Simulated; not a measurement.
# The cost of calculations on Sn2Ge2

Sn2Ge2 has 4 atoms, and is taken here with a charge of +1 and with spin multiplicity 2. A run at the PBE0-D4/def2-TZVP level (196 basis functions) finished in 26 s, on 2 threads of an AMD EPYC 7R13 (Zen 3). Every run below took under a minute.

Neighbour distances: Sn–Sn 2.90 Å, Sn–Ge 2.60 to 2.79 Å, Ge–Ge 2.39 Å. Single points, run with an electronic-structure code. Settings: def2-TZVP (196 functions); unrestricted; no search from other starts; core potential. Each one ran with 2 threads of an AMD EPYC 7R13 (Zen 3).

| Method | Energy (hartree) | Wall time | Notes |
| --- | --- | --- | --- |
| PBE-D4 | −4581.81861 | 7.5 s | started from an earlier run |
| r²SCAN-D4 | −4582.56409 | 18 s | started from an earlier run |
| PBE0-D4 | −4581.91759 | 26 s |  |

No ratio to PBE-D4 is drawn for r²SCAN-D4 or PBE0-D4, because of different settings or a start from an earlier run.

The PBE0-D4 run was launched with `dft run in.yaml --threads 2 --pin off --events-out ev --progress --plain --max-ram 32768MiB --backend cpu`.

Times are wall-clock times, each measured once on a shared host, where other jobs can slow it. The program was a development build of December 2026, and later builds may differ in speed. The results hold for the settings shown, and need not be converged.
